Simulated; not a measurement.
# The cost of calculations on CH6BSi

CH6BSi (SMILES BC.[SiH]) has 9 atoms, and is taken here as neutral and with spin multiplicity 2. A run at the r²SCAN-D4/def2-SVP level (76 basis functions) took 5.7 s, on 1 thread of an Arm Neoverse V1. Every run below took under ten seconds.

Neighbour distances: B–C 1.56 Å, Si–H 1.51 Å, C–H 1.09 to 1.12 Å, B–H 1.17 Å. No bond of normal length joins CH5B and SiH, which come within 2.42 Å. Single points, run with an electronic-structure code. Settings: unrestricted. Each run used 1 thread of an Arm Neoverse V1.

| Method | Basis | Energy (hartree) | Wall time | Notes |
| --- | --- | --- | --- | --- |
| r²SCAN-D4 | def2-SVP (76 functions) | −355.69469 | 5.7 s | no search from other starts |
| HF | STO-3G (25 functions) | −350.72266 | 0.34 s |  |

No ratio is drawn from the two times, since the runs differ in settings.

The r²SCAN-D4/def2-SVP run was launched with `dft run input.yaml --threads 1 --pin off --max-ram 2610MiB --events-out events.jsonl --progress --plain --runs-dir runs`.

Each time is the wall time of a single run on a shared host, where other jobs can slow it. The times of the program are those of a development build of December 2026. Unless noted, its times include a search for a lower state from other starts. The results hold for the settings shown, and need not be converged.
